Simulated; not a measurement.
# Timings for NiHg: PBE and r²SCAN

The system is a crystal of composition NiHg. A relaxation of cell and atoms at the r²SCAN level (2 atoms, 6×6×6 k mesh) needed 36 s, on 1 thread of an Arm Neoverse V2.

Starting cell: 2 atoms, space group Pm-3m, edges of 3.152 Å, angles of 90°, 15.66 Å³ per atom. Relaxations of cell and atoms, run with an electronic-structure code. Each one ran with 1 thread of an Arm Neoverse V2.

| Method | Basis | k mesh | Relaxed volume (Å³/atom) | Gap (eV) | Net moment (μB) | Wall time | Notes |
| --- | --- | --- | --- | --- | --- | --- | --- |
| PBE | PAW, 420 eV | 18×18×18 | 15.61 | none | – | 30 s | no spin polarisation |
| r²SCAN | PAW, 500 eV | 6×6×6 | 15.07 | none | 0.07 | 36 s | spin-polarised; also populations |

No cost ratio is given, since the runs differ in settings.

The r²SCAN run was launched with `dft run input.yaml --threads 1 --pin off --max-ram 3072MiB --backend cpu --events-out ev --progress --plain --runs-dir out`.

Times are wall-clock times, each measured once on a shared host, where other jobs can slow it. The program was a development build of December 2026, and later builds may differ in speed. Some runs may not have reached the lowest state. Results belong to these settings; their convergence is not shown here.
